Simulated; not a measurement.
Timings for C9H6N2: r²SCAN, PBE0 and more

C9H6N2 (SMILES CC#Cc1ccc(C#N)nc1) has 17 atoms, and is taken here as neutral and with spin multiplicity 1. A run at the PBE0-D4/def2-TZVP level (377 basis functions) took 5.1 s, on 8 threads of an Arm Neoverse V1. Every run below took under ten seconds.

Neighbour distances: C–N 1.15 to 1.33 Å, C–C 1.20 to 1.44 Å, C–H 1.08 to 1.09 Å. Single points, computed with an electronic-structure code. Hardware for each run: 8 threads of an Arm Neoverse V1.

Method     Basis                     Energy (hartree)  Wall time  Notes
r²SCAN-D4  def2-SVP (184 functions)  −455.39219        1.8 s      no search from other starts
HF         STO-3G (61 functions)     −447.50166        0.24 s

No cost ratio is given, since the runs differ in settings.

Another geometry was used too. Neighbour distances: C–N 1.16 to 1.34 Å, C–C 1.22 to 1.46 Å, C–H 1.09 to 1.10 Å. Single point, computed with an electronic-structure code. Settings: def2-TZVP (377 functions). PBE0-D4 took 5.1 s on 8 threads of an Arm Neoverse V1. Result: energy −455.62717 hartree.

The PBE0-D4/def2-TZVP run was launched with:
    dft run input.yaml --threads 8 --pin off --max-ram 13920MiB --events-out events.jsonl --progress --plain --runs-dir runs

Each time is the wall time of a single run on a shared host, where other jobs can slow it. The times of the program are those of a development build of December 2026. Unless noted, its times include a search for a lower state from other starts. Results belong to these settings; their convergence is not shown here.
